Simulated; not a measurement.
How long does r²SCAN take for CCl4?

CCl4 (SMILES ClCl.Cl[C]Cl) has 5 atoms, and is taken here as neutral and with spin multiplicity 1. A run at the r²SCAN-D4/def2-SVP level (86 basis functions) took 7.5 s, on 1 thread of an AMD EPYC (Zen 3). Every run below took under ten seconds.

Neighbour distances: Cl–Cl 2.02 Å, C–Cl 1.67 Å. No bond of normal length joins CCl2 and Cl2, which come within 3.44 Å. Single points, run with an electronic-structure code. Each one ran with 1 thread of an AMD EPYC (Zen 3).

Method     Basis                    Energy (hartree)  Wall time  Notes
r²SCAN-D4  def2-SVP (86 functions)  −1877.99509       7.5 s      no search from other starts
HF         STO-3G (41 functions)    −1855.52132       1.6 s

No ratio is drawn from the two times, since the runs differ in settings. A busy host probably lengthened the run of r²SCAN-D4/def2-SVP.

The r²SCAN-D4/def2-SVP run was launched with:
    dft run input.yaml --threads 1 --pin off --max-ram 2610MiB --events-out events.jsonl --progress --plain --runs-dir runs

Each time is the wall time of a single run on a host shared with other jobs, which makes it rough. The times of the program are those of a development build of December 2026. Unless noted, its times include a search for a lower state from other starts. Results belong to these settings; their convergence is not shown here.
